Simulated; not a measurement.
# The cost of calculations on GaBSiH3Cl

GaBSiH3Cl has 7 atoms, and is taken here as neutral and with spin multiplicity 1. A run at the r²SCAN-D4/def2-SVP level (97 basis functions) took 3.3 s, on 1 thread of an Intel Xeon Platinum 8259CL (Cascade Lake). Every run below took under ten seconds.

Neighbour distances include: Ga–Si 2.64 Å, B–Cl 1.83 Å, B–Si 2.01 Å, Si–H 1.50 Å. Single points, run with an electronic-structure code. Each run used 1 thread of an Intel Xeon Platinum 8259CL (Cascade Lake).
- r²SCAN-D4 (def2-SVP, 97 functions; no search from other starts): 3.3 s; energy −2700.56846 hartree, HOMO–LUMO gap 0.95 eV
- HF (STO-3G, 44 functions): 2.7 s; energy −2667.06065 hartree

No ratio is drawn from the two times, since the runs differ in settings.

The r²SCAN-D4/def2-SVP run was launched with `dft run input.yaml --threads 1 --pin off --max-ram 2610MiB --events-out events.jsonl --progress --plain --runs-dir runs`.

Each time is the wall time of a single run on a shared host, where other jobs can slow it. The program was a development build of December 2026, and later builds may differ in speed. Unless noted, its times include a search for a lower state from other starts. The results hold for the settings shown, and need not be converged.
